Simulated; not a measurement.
# How long does B3LYP5 take for CH4Cl2SiTe?

CH4Cl2SiTe has 9 atoms, and is taken here with a charge of +1 and with spin multiplicity 2. A run at the B3LYP5/def2-mTZVP level (133 basis functions) finished in 8.5 s, on 4 threads of an Intel Xeon Platinum 8375C (Ice Lake). Every run below took under ten seconds.

Neighbour distances include: C–Te 2.17 Å, C–Cl 1.77 to 1.78 Å, Si–C 1.90 Å, Te–H 1.66 Å. Single points, computed with an electronic-structure code. Settings: def2-mTZVP (133 functions); unrestricted; core potential. Each one ran with 4 threads of an Intel Xeon Platinum 8375C (Ice Lake).

| Method | Energy (hartree) | Wall time | Notes |
| --- | --- | --- | --- |
| B3LYP5 | −1517.92846 | 8.5 s |  |
| CAM-B3LYP-D4 | −1518.10725 | 8.0 s | also forces |

No ratio is drawn from the two times, since the runs differ in settings.

The B3LYP5 run was launched with `dft run in.yaml --threads 4 --pin off --events-out ev --progress --plain --max-ram 10444MiB`.

Times are wall-clock times, each measured once on a shared host, where other jobs can slow it. The program was a development build of December 2026, and later builds may differ in speed. Unless noted, its times include a search for a lower state from other starts. Results belong to these settings; their convergence is not shown here.
